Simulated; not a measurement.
# C2H2OSn at 2 levels of theory: results, times and hardware

C2H2OSn (SMILES OC#[C][SnH]) has 6 atoms, and is taken here as neutral and with spin multiplicity 1. A run at the r²SCAN-D4/def2-SVP level (78 basis functions) needed 1.2 s, on 2 threads of an Intel Xeon at 2.7 GHz. Every run below took under ten seconds.

Neighbour distances include: Sn–C 2.13 Å, C–O 1.30 Å, C–C 1.22 Å, Sn–H 1.83 Å. Single points, computed with an electronic-structure code. Hardware for each run: 2 threads of an Intel Xeon at 2.7 GHz.
- r²SCAN-D4 (def2-SVP, 78 functions; no search from other starts; core potential): 1.2 s; energy −366.70761 hartree
- HF (STO-3G, 44 functions): 0.47 s; energy −6112.97006 hartree

No cost ratio is given, since the runs differ in settings.

The r²SCAN-D4/def2-SVP run was launched with `dft run input.yaml --threads 2 --pin off --max-ram 4350MiB --events-out events.jsonl --progress --plain --runs-dir runs`.

Times are wall-clock times, each measured once on a shared host, where other jobs can slow it. The program was a development build of December 2026, and later builds may differ in speed. Unless noted, its times include a search for a lower state from other starts. The results hold for the settings shown, and need not be converged.
